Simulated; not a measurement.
How long does CCSD(T) take for AlBN2H6?

AlBN2H6 (SMILES [BH2][Al]([NH2])[NH2]) has 10 atoms, and is taken here as neutral and with spin multiplicity 1. A run at the CCSD(T)/def2-TZVPP level (219 basis functions) needed 89 s, on 2 threads of an Arm Neoverse V2. Every run below took under five minutes.

Neighbour distances: Al–N 1.78 Å, Al–B 2.13 Å, N–H 1.01 Å, B–H 1.20 Å. Single points, run with an electronic-structure code. Hardware for each run: 2 threads of an Arm Neoverse V2.

Method      Basis                       Energy (hartree)  Correlation energy (hartree)  HOMO–LUMO gap (eV)  Dipole (D)  Wall time  Notes
BLYP-D4     def2-TZVPP (219 functions)  −380.45231        –                             2.31                –           2.8 s
revPBE-D4   def2-TZVPP (219 functions)  −380.40694        –                             2.31                –           2.6 s
B97M-V      def2-TZVPP (219 functions)  −380.42200        –                             2.72                –           12 s
r²SCAN-D4   def2-TZVPP (219 functions)  −380.38160        –                             2.85                1.07        6.5 s      also forces
HSE06-D4    def2-TZVPP (219 functions)  −380.19537        –                             3.78                –           4.0 s
PBE0-D4     def2-TZVPP (219 functions)  −380.20986        –                             4.57                –           3.1 s
r²SCAN0-D4  def2-TZVPP (219 functions)  −380.36245        –                             4.96                –           7.5 s
PBE-QIDH    def2-TZVPP (219 functions)  −380.09957        –                             –                   –           7.5 s      8 frozen orbitals
MP2         def2-QZVPP (421 functions)  −379.76688        −0.65035                      –                   –           23 s       8 frozen orbitals
RPA@PBE     def2-TZVPP (219 functions)  −380.09061        −1.03031                      –                   –           7.5 s      8 frozen orbitals
CCSD(T)     def2-TZVPP (219 functions)  −379.77108        −0.66929                      –                   –           89 s       8 frozen orbitals

With matching settings and hardware, PBE-QIDH/def2-TZVPP took about 2.7 times as long as BLYP-D4/def2-TZVPP, RPA@PBE/def2-TZVPP about 2.7 times and CCSD(T)/def2-TZVPP about 31 times. No ratio to BLYP-D4/def2-TZVPP is drawn for r²SCAN-D4/def2-TZVPP or MP2/def2-QZVPP, since the runs differ in settings.

The CCSD(T)/def2-TZVPP run was launched with:
    dft run in.yaml --threads 2 --pin off --events-out ev --progress --plain --max-ram 4352MiB

Times are wall-clock times, each measured once on a shared host, where other jobs can slow it. The program was a development build of December 2026, and later builds may differ in speed. Unless noted, its times include a search for a lower state from other starts. Results belong to these settings; their convergence is not shown here.
